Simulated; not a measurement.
# GaAlSiHF2 at 2 levels of theory: results, times and hardware

GaAlSiHF2 has 6 atoms, and is taken here with a charge of +1 and with spin multiplicity 1. A run at the r²SCAN-D4/def2-SVP level (101 basis functions) finished in 1.9 s, on 1 thread of an Intel Xeon 6975P-C (Granite Rapids).

Neighbour distances include: Ga–F 2.21 Å, Al–Si 2.50 Å, Si–F 1.65 Å, Al–F 1.85 Å. Single points, run with an electronic-structure code. Each run used 1 thread of an Intel Xeon 6975P-C (Granite Rapids).

| Method | Basis | Energy (hartree) | HOMO–LUMO gap (eV) | Wall time | Notes |
| --- | --- | --- | --- | --- | --- |
| r²SCAN-D4 | def2-SVP (101 functions) | −2656.12225 | 0.77 | 1.9 s | no search from other starts |
| HF | STO-3G (47 functions) | −2621.90406 | – | 6.6 s |  |

No ratio is drawn from the two times, since the runs differ in settings.

The r²SCAN-D4/def2-SVP run was launched with `dft run input.yaml --threads 1 --pin off --max-ram 2610MiB --events-out events.jsonl --progress --plain --runs-dir runs`.

Each time is the wall time of a single run on a host shared with other jobs, which makes it rough. The program was a development build of December 2026, and later builds may differ in speed. Unless noted, its times include a search for a lower state from other starts. Results belong to these settings; their convergence is not shown here.
